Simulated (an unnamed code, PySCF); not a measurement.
# C3H6ClGeN: results and run times by method

C3H6ClGeN (SMILES C=NC(Cl)=[CH][GeH3]) has 12 atoms, and is taken here as neutral and with spin multiplicity 1. An NMR calculation at the B3LYP/pcSseg-1 level (163 basis functions) finished in 27 s in PySCF, on 1 thread of an Arm Neoverse N1.

Neighbour distances include: Ge–C 1.95 Å, C–Cl 1.76 Å, C–N 1.27 to 1.38 Å, C–C 1.34 Å. NMR calculations, computed with PySCF 2.14.0 (with in-house routines). Settings: pcSseg-1 (163 functions); density fitting. Each run used 1 thread of an Arm Neoverse N1.

| Method | Mean C shielding (ppm) | Mean H shielding (ppm) | HOMO–LUMO gap (eV) | Wall time |
| --- | --- | --- | --- | --- |
| B97-D | 34.4 | 25.74 | 3.53 | 37 s |
| PBE | 30.8 | 25.47 | 3.48 | 38 s |
| B3LYP | 27.7 | 25.75 | 5.05 | 27 s |
| B97-2 | 36.3 | 25.72 | 5.17 | 26 s |
| PBE0 | 33.7 | 25.56 | 5.46 | 26 s |

At the same numerical settings on the same kind of machine, PBE0 took about 0.68 times as long as PBE. A ratio under one can come from fewer iterations or a quieter host.

Another geometry was used too. Neighbour distances include: Ge–C 1.95 Å, C–Cl 1.76 Å, C–N 1.26 to 1.36 Å, C–C 1.33 Å. Single point, run with the unnamed code. Settings: def2-SVP (136 functions); no search from other starts. r²SCAN-D4 result: energy −2709.15981 hartree.

The r²SCAN-D4/def2-SVP run was launched with `dft run input.yaml --threads 4 --pin off --max-ram 7830MiB --events-out events.jsonl --progress --plain --runs-dir runs`.

Each time is the wall time of a single run on a host shared with other jobs, which makes it rough. The unnamed code was a development build of December 2026. Results belong to these settings; their convergence is not shown here.
